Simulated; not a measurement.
# C2H7NZn: results and run times by method

C2H7NZn has 11 atoms, and is taken here as neutral and with spin multiplicity 1. A run at the CCSD(T)/def2-SVP level (108 basis functions) took 20 s, on 2 threads of an Arm Neoverse V1. Every run below took under a minute.

Neighbour distances: Zn–C 1.95 to 1.97 Å, C–N 1.46 Å, N–H 1.02 Å, C–H 1.10 to 1.11 Å. Single points, computed with an electronic-structure code. Each run used 2 threads of an Arm Neoverse V1.

| Method | Basis | Energy (hartree) | Correlation energy (hartree) | Wall time | Notes |
| --- | --- | --- | --- | --- | --- |
| MP2 | def2-TZVPP (255 functions) | −1913.50096 | −1.42588 | 9.6 s | 8 frozen orbitals |
| CCSD(T) | def2-SVP (108 functions) | −1912.56532 | −0.88685 | 20 s | 8 frozen orbitals |

No cost ratio is given, since the runs differ in settings.

Another geometry was used too. Neighbour distances: Zn–C 2.04 Å, C–N 1.48 Å, N–H 1.02 Å, C–H 1.08 to 1.09 Å. Single point, computed with an electronic-structure code. Settings: def2-SVP (108 functions); no search from other starts. r²SCAN-D4 took 2.4 s on 2 threads of an Arm Neoverse V1. Result: energy −1914.07507 hartree, HOMO–LUMO gap 4.23 eV.

The CCSD(T)/def2-SVP run was launched with `dft run input.yaml --threads 2 --pin off --max-ram 5220MiB --events-out events.jsonl --progress --plain --runs-dir runs`.

Each time is the wall time of a single run on a host shared with other jobs, which makes it rough. The program was a development build of December 2026, and later builds may differ in speed. Unless noted, its times include a search for a lower state from other starts. The results hold for the settings shown, and need not be converged.
